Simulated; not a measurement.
# The cost of calculations on C5H6O2S

C5H6O2S has 14 atoms, and is taken here with a charge of +1 and with spin multiplicity 2. A run at the B2PLYP/def2-TZVPP level finished in 35 s, on 4 threads of an Intel Xeon Platinum 8488C (Sapphire Rapids). Every run below took under a minute.

Neighbour distances: C–S 1.61 Å, C–O 1.34 to 1.35 Å, C–C 1.39 to 1.46 Å, C–H 1.09 Å. Single points, computed with an electronic-structure code. Settings: def2-TZVPP; unrestricted. Hardware for each run: 4 threads of an Intel Xeon Platinum 8488C (Sapphire Rapids).

| Method | Energy (hartree) | Wall time | Notes |
| --- | --- | --- | --- |
| LDA | −738.41667 | 5.4 s |  |
| PBE-D4 | −742.06711 | 8.4 s |  |
| r²SCAN-D4 | −742.41760 | 15 s |  |
| B3LYP-D4 | −742.65696 | 15 s |  |
| PBE0-D4 | −742.10317 | 15 s |  |
| ωB97M-V | −742.47433 | 41 s |  |
| B2PLYP | −742.22015 | 35 s | 12 frozen orbitals |

No ratio to PBE-D4 is drawn for the higher levels, because of searches for a lower state.

The B2PLYP run was launched with `dft run input.yaml --threads 4 --pin off --max-ram 10240MiB --backend cpu --events-out ev --progress --plain --runs-dir out`.

Times are wall-clock times, each measured once on a shared host, where other jobs can slow it. The program was a development build of December 2026, and later builds may differ in speed. Unless noted, its times include a search for a lower state from other starts. Results belong to these settings; their convergence is not shown here.
